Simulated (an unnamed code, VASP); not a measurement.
How long does r²SCAN take for Na2AuSn3?

The system is a periodic cell of composition Na2AuSn3. A run at the r²SCAN level (24 atoms, 4×4×5 k mesh) finished in 5.2 min in the unnamed code, on 1 thread of an Arm Neoverse V1.

Cell: 24 atoms, space group P6_3/mmc, edges of 9.674, 9.674 and 7.550 Å, angles of 90°, 90° and 120°, 25.50 Å³ per atom. Single points with forces and stress, run with the unnamed code. Settings: no spin polarisation.

Method  Basis        k mesh  Gap (eV)  Pressure (GPa)  Largest force (eV/Å)  Wall time  Hardware                   Notes
PBE     PAW, 420 eV  3×3×2   none      1.6             0.122                 35 s       1 thread, Arm Neoverse V2
r²SCAN  PAW, 500 eV  4×4×5   none      0.1             0.030                 5.2 min    1 thread, Arm Neoverse V1  also populations and field gradients

No ratio is drawn from the two times, since the runs differ in hardware and settings.

The cell is the same as above. Single point with forces, stress and field gradients, run with VASP 6.6.1. Settings: plane waves to 440 eV with PAW (Au, Na_pv, Sn_d); a 4×4×5 k mesh; no spin polarisation. Result: no gap, pressure 0.0 GPa, largest force 0.028 eV/Å.

The r²SCAN (unnamed code) run was launched with:
    dft run input.yaml --threads 1 --pin off --max-ram 3072MiB --backend cpu --events-out ev --progress --plain --runs-dir out

Each time is the wall time of a single run on a shared host, where other jobs can slow it. The unnamed code was a development build of December 2026, and later builds may differ in speed. The results hold for the settings shown, and need not be converged.
